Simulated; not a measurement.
# How long does CCSD(T) take for GaBH2F?

GaBH2F has 5 atoms, and is taken here as neutral and with spin multiplicity 2. A run at the CCSD(T)/def2-TZVPP level (138 basis functions) needed 91 s, on 2 threads of an Arm Neoverse V1. Every run below took under five minutes.

Neighbour distances: Ga–B 2.05 Å, B–F 1.33 Å, Ga–H 1.57 Å, B–H 1.20 Å. Single points, computed with an electronic-structure code. Settings: def2-TZVPP (138 functions); unrestricted. Hardware for each run: 2 threads of an Arm Neoverse V1.
- PBE-D4: 2.8 s; energy −2050.35693 hartree
- r²SCAN-D4: 7.5 s; energy −2050.71550 hartree
- B3LYP-D4: 4.2 s; energy −2050.84792 hartree
- PBE0-D4: 4.0 s; energy −2050.39948 hartree
- ωB97M-V: 15 s; energy −2050.63539 hartree
- CCSD(T) (11 frozen orbitals): 91 s; energy −2049.17056 hartree, correlation energy −0.58819 hartree

No ratio to PBE-D4 is drawn for the higher levels, because of different settings or searches for a lower state.

The CCSD(T) run was launched with `dft run in.yaml --threads 2 --pin off --events-out ev --progress --plain --max-ram 4352MiB`.

Times are wall-clock times, each measured once on a host shared with other jobs, which makes it rough. The times of the program are those of a development build of December 2026. Unless noted, its times include a search for a lower state from other starts. Results belong to these settings; their convergence is not shown here.
